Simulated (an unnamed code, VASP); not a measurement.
Timings for LiNbO3: PBE, HSE06 and more

The system is a periodic cell of composition LiNbO3. A run at the HSE06 level (40 atoms, 1×1×1 shifted k mesh) needed 13 s in the unnamed code, on 8 threads of an AMD EPYC 9R45 (Zen 5).

Cell: 40 atoms, space group R3c, edges of 5.550, 11.101 and 11.101 Å, angles of 55.7°, 10.90 Å³ per atom. Single points with forces, run with the unnamed code. Settings: a 1×1×1 shifted k mesh; no spin polarisation.

Method  Basis                         Gap (eV)  Largest force (eV/Å)  Wall time  Hardware
PBE     PAW (an earlier set), 420 eV  3.71      0.022                 1.8 s      8 threads, AMD EPYC 9R45 (Zen 5)
r²SCAN  PAW (an earlier set), 500 eV  4.12      0.134                 3.3 s      8 threads, AMD EPYC 9R45 (Zen 5)
HSE06   PAW (an earlier set), 420 eV  5.20      0.413                 13 s       8 threads, AMD EPYC 9R45 (Zen 5)
HSE06   PAW (an earlier set), 420 eV  5.20      0.413                 5.5 s      1 × NVIDIA H100 + 2 threads, AMD EPYC 7R13 (Zen 3)
PBE0    PAW (an earlier set), 420 eV  5.97      0.410                 9.7 s      8 threads, AMD EPYC 9R45 (Zen 5)

No ratio to PBE is drawn for the higher levels, since the runs differ in hardware or settings. From PBE to HSE06 (CPU) the gap goes from 3.71 to 5.20 eV.

The cell is the same as above. Single points with forces and stress, computed with VASP 6.6.1. Settings: a 1×1×1 shifted k mesh; no spin polarisation; symmetry off. Each run used 1 MPI rank on an AMD EPYC (Zen 5).

Method  Basis                          Gap (eV)  Pressure (GPa)  Largest force (eV/Å)  Notes
PBE     PAW (Li_sv, Nb_sv, O), 880 eV  3.70      −0.3            0.046
r²SCAN  PAW (Li_sv, Nb_sv, O), 970 eV  4.11      −4.4            0.114
HSE06   PAW (Li_sv, Nb_sv, O), 650 eV  5.21      −8.2            0.427                 PRECFOCK = Fast; also fields on a grid

The HSE06 (unnamed code, CPU) run was launched with:
    dft run input.yaml --threads 8 --pin off --max-ram 18841MiB --backend cpu --events-out ev --progress --plain --runs-dir out

Times are wall-clock times, each measured once on a host shared with other jobs, which makes it rough. Other jobs may have used the GPU too. The unnamed code was a development build of December 2026, and later builds may differ in speed. Gaps are read on the k mesh, which can miss the band edges. The 1×1×1 mesh is coarse, and a denser one would cost more. Results belong to these settings; their convergence is not shown here.
